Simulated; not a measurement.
# Timings for C3H3ClO2: r²SCAN, CCSD(T) and more

C3H3ClO2 (SMILES C=C(Cl)OC=O) has 9 atoms, and is taken here as neutral and with spin multiplicity 1. A run at the CCSD(T)/def2-SVP level (103 basis functions) took 9.3 s, on 2 threads of an Intel Xeon at 2.7 GHz. Every run below took under ten seconds.

Neighbour distances: C–Cl 1.74 Å, C–O 1.20 to 1.38 Å, C–C 1.34 Å, C–H 1.10 to 1.12 Å. Single points, computed with an electronic-structure code. Hardware for each run: 2 threads of an Intel Xeon at 2.7 GHz.
- MP2 (def2-TZVPP, 239 functions; 10 frozen orbitals): 7.2 s; energy −725.78527 hartree, correlation energy −1.12549 hartree
- CCSD(T) (def2-SVP, 103 functions; 10 frozen orbitals): 9.3 s; energy −725.14325 hartree, correlation energy −0.95674 hartree

No ratio is drawn from the two times, since the runs differ in settings.

Another geometry was used too. Neighbour distances: C–Cl 1.73 Å, C–O 1.19 to 1.38 Å, C–C 1.32 Å, C–H 1.07 to 1.10 Å. Single point, run with an electronic-structure code. Settings: def2-SVP (103 functions); no search from other starts. r²SCAN-D4 took 1.7 s on 2 threads of an Intel Xeon at 2.7 GHz. Result: energy −726.22402 hartree.

The CCSD(T)/def2-SVP run was launched with `dft run input.yaml --threads 2 --pin off --max-ram 4350MiB --events-out events.jsonl --progress --plain --runs-dir runs`.

Each time is the wall time of a single run on a host shared with other jobs, which makes it rough. The times of the program are those of a development build of December 2026. Unless noted, its times include a search for a lower state from other starts. Results belong to these settings; their convergence is not shown here.
